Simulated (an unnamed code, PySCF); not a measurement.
# C4H4FN3: results and run times by method

C4H4FN3 (SMILES Cc1cnc(F)nn1) has 12 atoms, and is taken here as neutral and with spin multiplicity 1.

Neighbour distances include: C–F 1.32 Å, N–N 1.30 Å, C–N 1.31 to 1.33 Å, C–C 1.41 to 1.49 Å. Single points, run with the unnamed code. Each run used 4 threads of an Arm Neoverse V1.

| Method | Basis | Energy (hartree) | Wall time | Notes |
| --- | --- | --- | --- | --- |
| r²SCAN-D4 | def2-SVP (132 functions) | −418.35576 | 1.7 s | no search from other starts |
| HF | STO-3G (44 functions) | −411.14806 | 0.18 s |  |

No ratio is drawn from the two times, since the runs differ in settings.

Neighbour distances include: C–F 1.32 Å, N–N 1.30 Å, C–N 1.31 to 1.33 Å, C–C 1.41 to 1.49 Å. NMR calculation with field gradients, a triplet excitation and fields on a grid, run with PySCF 2.14.0 (with in-house routines). Settings: pcSseg-1 (156 functions); density fitting; PBE0. Result: mean C shielding 58.4 ppm, mean H shielding 27.35 ppm, HOMO–LUMO gap 4.89 eV.

The r²SCAN-D4/def2-SVP run was launched with `dft run input.yaml --threads 4 --pin off --max-ram 7830MiB --events-out events.jsonl --progress --plain --runs-dir runs`.

Times are wall-clock times, each measured once on a shared host, where other jobs can slow it. The unnamed code was a development build of December 2026, and later builds may differ in speed. Unless noted, its times include a search for a lower state from other starts. The results hold for the settings shown, and need not be converged.
